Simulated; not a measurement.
# CH4TeZn at 2 levels of theory: results, times and hardware

CH4TeZn has 7 atoms, and is taken here as neutral and with spin multiplicity 1. A run at the r²SCAN-D4/def2-SVP level (91 basis functions) took 1.8 s, on 2 threads of an Arm Neoverse V2. Every run below took under ten seconds.

Neighbour distances: C–Te 2.15 Å, Te–H 1.82 Å, Zn–H 1.85 Å, C–H 1.08 to 1.10 Å. Single points, computed with an electronic-structure code. Each one ran with 2 threads of an Arm Neoverse V2.

| Method | Basis | Energy (hartree) | Wall time | Notes |
| --- | --- | --- | --- | --- |
| r²SCAN-D4 | def2-SVP (91 functions) | −2087.66248 | 1.8 s | no search from other starts; core potential |
| HF | STO-3G (54 functions) | −8344.00484 | 8.1 s |  |

No ratio is drawn from the two times, since the runs differ in settings.

The r²SCAN-D4/def2-SVP run was launched with `dft run input.yaml --threads 2 --pin off --max-ram 4350MiB --events-out events.jsonl --progress --plain --runs-dir runs`.

Times are wall-clock times, each measured once on a shared host, where other jobs can slow it. The program was a development build of December 2026, and later builds may differ in speed. Unless noted, its times include a search for a lower state from other starts. Results belong to these settings; their convergence is not shown here.
